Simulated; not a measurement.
# The cost of calculations on Si11AsHO24

The system is a supercell of composition Si11AsHO24 with a charge of −1 per cell. A run at the HSE06 level (37 atoms, 1×1×1 shifted k mesh) took 75 s, on 8 threads of an Arm Neoverse V1, building on an earlier run. Every run below took under five minutes.

Cell: 37 atoms, edges of 7.454, 7.454 and 10.042 Å, angles of 70.3°, 70.3° and 71.4°, 13.00 Å³ per atom. Single points with forces, computed with an electronic-structure code. Settings: a 1×1×1 shifted k mesh; spin-polarised; total moment held. Hardware for each run: 8 threads of an Arm Neoverse V1.
- PBE (plane waves to 550 eV with PAW (an earlier set)): 9.6 s; gap 0.81 eV, largest force 0.017 eV/Å, net moment 1.00 μB
- r²SCAN (plane waves to 500 eV with PAW (an earlier set)): 14 s; gap 1.39 eV, largest force 0.647 eV/Å, net moment 1.00 μB
- HSE06 (plane waves to 420 eV with PAW (an earlier set); started from an earlier run; also populations, field gradients and analysis of states): 75 s; gap 2.31 eV, largest force 0.959 eV/Å, net moment 1.00 μB

No ratio to PBE is drawn for r²SCAN or HSE06, since the runs differ in settings.

The HSE06 run was launched with `dft run input.yaml --threads 8 --pin off --max-ram 18841MiB --backend cpu --events-out ev --progress --plain --runs-dir out`.

Times are wall-clock times, each measured once on a shared host, where other jobs can slow it. The program was a development build of December 2026, and later builds may differ in speed. With spin, its times can include a search for a lower state. Gaps lie between the cell's highest filled and lowest empty level on the k mesh. The 1×1×1 mesh is coarse, and a denser one would cost more. The results hold for the settings shown, and need not be converged.
